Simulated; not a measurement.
# C4H4F3NOSi at 3 levels of theory: results, times and hardware

C4H4F3NOSi (SMILES FC(F)(F)c1ncc([SiH3])o1) has 14 atoms, and is taken here as neutral and with spin multiplicity 1. A run at the CCSD(T)/def2-SVP level (164 basis functions) finished in 4.1 min, on 2 threads of an Intel Xeon at 2.5 GHz (Skylake/Cascade Lake).

Neighbour distances include: Si–C 1.87 Å, C–F 1.33 to 1.34 Å, C–O 1.35 to 1.38 Å, C–N 1.29 to 1.38 Å. Single points, computed with an electronic-structure code. Each one ran with 2 threads of an Intel Xeon at 2.5 GHz (Skylake/Cascade Lake).

| Method | Basis | Energy (hartree) | Correlation energy (hartree) | Wall time | Notes |
| --- | --- | --- | --- | --- | --- |
| MP2 | def2-TZVPP (377 functions) | −872.50550 | −1.90980 | 68 s | 14 frozen orbitals |
| CCSD(T) | def2-SVP (164 functions) | −871.38338 | −1.59074 | 4.1 min | 14 frozen orbitals |

No ratio is drawn from the two times, since the runs differ in settings.

Another geometry was used too. Neighbour distances include: Si–C 1.88 Å, C–F 1.33 to 1.34 Å, C–O 1.34 to 1.35 Å, C–N 1.29 to 1.36 Å. Single point, run with an electronic-structure code. Settings: def2-SVP (164 functions); no search from other starts. r²SCAN-D4 took 7.5 s on 2 threads of an Intel Xeon at 2.5 GHz (Skylake/Cascade Lake). Result: energy −872.97893 hartree, HOMO–LUMO gap 4.91 eV.

The CCSD(T)/def2-SVP run was launched with `dft run input.yaml --threads 2 --pin off --max-ram 5220MiB --events-out events.jsonl --progress --plain --runs-dir runs`.

Each time is the wall time of a single run on a shared host, where other jobs can slow it. The program was a development build of December 2026, and later builds may differ in speed. Unless noted, its times include a search for a lower state from other starts. The results hold for the settings shown, and need not be converged.
